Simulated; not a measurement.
# GaNSO: results and run times by method

GaNSO has 4 atoms, and is taken here as neutral and with spin multiplicity 3, which need not be its ground state. A run at the r²SCAN-D4/def2-SVP level (78 basis functions) needed 6.0 s, on 1 thread of an Intel Xeon at 2.5 GHz (Skylake/Cascade Lake). Every run below took under a minute.

Neighbour distances: Ga–S 2.70 Å, Ga–O 1.95 Å, N–S 1.58 Å, N–O 1.32 Å. Single points, run with an electronic-structure code. Settings: unrestricted. Each run used 1 thread of an Intel Xeon at 2.5 GHz (Skylake/Cascade Lake).

| Method | Basis | Energy (hartree) | Wall time | Notes |
| --- | --- | --- | --- | --- |
| r²SCAN-D4 | def2-SVP (78 functions) | −2452.37292 | 6.0 s | no search from other starts |
| HF | STO-3G (37 functions) | −2421.67800 | 19 s |  |

No ratio is drawn from the two times, since the runs differ in settings. ⟨S²⟩ of the unrestricted determinant reaches 2.43, against 2.00 for a pure spin state.

The r²SCAN-D4/def2-SVP run was launched with `dft run input.yaml --threads 1 --pin off --max-ram 2610MiB --events-out events.jsonl --progress --plain --runs-dir runs`.

Times are wall-clock times, each measured once on a shared host, where other jobs can slow it. The times of the program are those of a development build of December 2026. Unless noted, its times include a search for a lower state from other starts. The results hold for the settings shown, and need not be converged.
